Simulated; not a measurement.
# CH4LiNSi: results and run times by method

CH4LiNSi has 8 atoms, and is taken here as neutral and with spin multiplicity 1. A run at the CCSD(T)/def2-TZVPP level (179 basis functions) took 33 s, on 2 threads of an Arm Neoverse V1.

Neighbour distances include: Si–C 1.77 Å, Li–Si 2.37 Å, C–N 1.38 Å, Si–H 1.51 Å. Single points, run with an electronic-structure code. Settings: def2-TZVPP (179 functions). Hardware for each run: 2 threads of an Arm Neoverse V1.

| Method | Energy (hartree) | Correlation energy (hartree) | HOMO–LUMO gap (eV) | Wall time | Notes |
| --- | --- | --- | --- | --- | --- |
| PBE-D4 | −391.98648 | – | – | 2.0 s |  |
| r²SCAN-D4 | −392.18401 | – | – | 4.1 s |  |
| B3LYP-D4 | −392.31033 | – | – | 2.7 s |  |
| PBE0-D4 | −392.01933 | – | 2.71 | 2.6 s |  |
| ωB97M-V | −392.19210 | – | – | 9.5 s |  |
| CCSD(T) | −391.60809 | −0.60326 | – | 33 s | 7 frozen orbitals |

At the same numerical settings on the same kind of machine, r²SCAN-D4 took about 2.0 times as long as PBE-D4, ωB97M-V about 4.6 times and CCSD(T) about 16 times.

The CCSD(T) run was launched with `dft run in.yaml --threads 2 --pin off --events-out ev --progress --plain --max-ram 4352MiB`.

Times are wall-clock times, each measured once on a host shared with other jobs, which makes it rough. The program was a development build of December 2026, and later builds may differ in speed. Unless noted, its times include a search for a lower state from other starts. Results belong to these settings; their convergence is not shown here.
